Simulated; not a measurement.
# Timings for RbVO3: PBE and r²SCAN

The system is a crystal of composition RbVO3. A run at the r²SCAN level (10 atoms, 6×6×6 k mesh) needed 44 s, on 1 thread of an Arm Neoverse V1. Every run below took under five minutes.

Starting cell: 10 atoms, space group P6_3mc, edges of 5.975, 5.975 and 5.125 Å, angles of 90°, 90° and 120°, 15.85 Å³ per atom. Relaxation of cell and atoms, run with an electronic-structure code. Further output: populations. Settings: plane waves to 420 eV with PAW; a 3×3×3 k mesh; spin-polarised. PBE took 2.0 min on 1 thread of an Arm Neoverse V1. Result: relaxed volume 17.11 Å³/atom, gap 2.39 eV.

Another cell: 10 atoms, space group P6_3mc, edges of 6.240, 6.240 and 5.169 Å, angles of 90°, 90° and 120°, 17.43 Å³ per atom. Single point with forces and stress, run with an electronic-structure code. Settings: plane waves to 500 eV with PAW; a 6×6×6 k mesh; no spin polarisation. r²SCAN took 44 s on 1 thread of an Arm Neoverse V1. Result: gap 2.66 eV, pressure −3.2 GPa, largest force 0.507 eV/Å.

The forces show that the atoms are well away from equilibrium.

The r²SCAN run was launched with `dft run input.yaml --threads 1 --pin off --max-ram 2560MiB --backend cpu --events-out ev --progress --plain --runs-dir out`.

Each time is the wall time of a single run on a host shared with other jobs, which makes it rough. The program was a development build of December 2026, and later builds may differ in speed. Gaps are read on the k mesh, which can miss the band edges. Some runs may not have reached the lowest state. The results hold for the settings shown, and need not be converged.
